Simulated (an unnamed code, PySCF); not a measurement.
# The cost of calculations on C4H5N2

C4H5N2 (SMILES c1c[nH+]ccn1) has 11 atoms, and is taken here with a charge of +1 and with spin multiplicity 1. A run at the MP2/def2-QZVPP level (486 basis functions) finished in 69 s in the unnamed code, on 4 threads of an Intel Xeon at 2.5 GHz (Skylake/Cascade Lake).

Neighbour distances: C–N 1.33 to 1.34 Å, C–C 1.38 Å, N–H 1.02 Å, C–H 1.08 Å. Single points, run with the unnamed code. Hardware for each run: 4 threads of an Intel Xeon at 2.5 GHz (Skylake/Cascade Lake).

| Method | Basis | Energy (hartree) | Correlation energy (hartree) | Wall time | Notes |
| --- | --- | --- | --- | --- | --- |
| LDA | def2-TZVPP | −262.45613 | – | 2.8 s |  |
| PBE-D4 | def2-TZVPP | −264.44850 | – | 5.0 s |  |
| r²SCAN-D4 | def2-TZVPP | −264.61543 | – | 7.8 s |  |
| B3LYP-D4 | def2-TZVPP | −264.78062 | – | 6.0 s |  |
| PBE0-D4 | def2-SVP (109 functions) | −264.17176 | – | 1.9 s |  |
| ωB97M-V | def2-TZVPP | −264.66438 | – | 13 s |  |
| B2PLYP | def2-TZVPP | −264.54524 | – | 15 s | 6 frozen orbitals |
| MP2 | def2-QZVPP (486 functions) | −264.21437 | −1.07225 | 69 s | 6 frozen orbitals |
| CCSD(T) | def2-TZVPP | −264.20700 | −1.07596 | 4.0 min | 6 frozen orbitals |

At the same numerical settings on the same kind of machine, ωB97M-V/def2-TZVPP took about 2.6 times as long as PBE-D4/def2-TZVPP, B2PLYP/def2-TZVPP about 3.1 times and CCSD(T)/def2-TZVPP about 48 times. No ratio to PBE-D4/def2-TZVPP is drawn for PBE0-D4/def2-SVP or MP2/def2-QZVPP, since the runs differ in settings.

Another geometry was used too. Neighbour distances: C–N 1.33 to 1.34 Å, C–C 1.39 Å, N–H 1.02 Å, C–H 1.09 Å. Single points, run with PySCF 2.14.0 (with in-house routines). Settings: def2-TZVP (216 functions); density fitting. Each one ran with 1 thread of an Arm Neoverse V1.

| Method | Energy (hartree) | HOMO–LUMO gap (eV) |
| --- | --- | --- |
| LDA | −262.46524 | 2.64 |
| r²SCAN-D3(BJ) | −264.61335 | 3.25 |
| PBE0-D3(BJ) | −264.45844 | 5.36 |

The MP2/def2-QZVPP run was launched with `dft run input.yaml --threads 4 --pin off --max-ram 10240MiB --backend cpu --events-out ev --progress --plain --runs-dir out`.

Times are wall-clock times, each measured once on a shared host, where other jobs can slow it. The times of the unnamed code are those of a development build of December 2026. Unless noted, its times include a search for a lower state from other starts. Results belong to these settings; their convergence is not shown here.
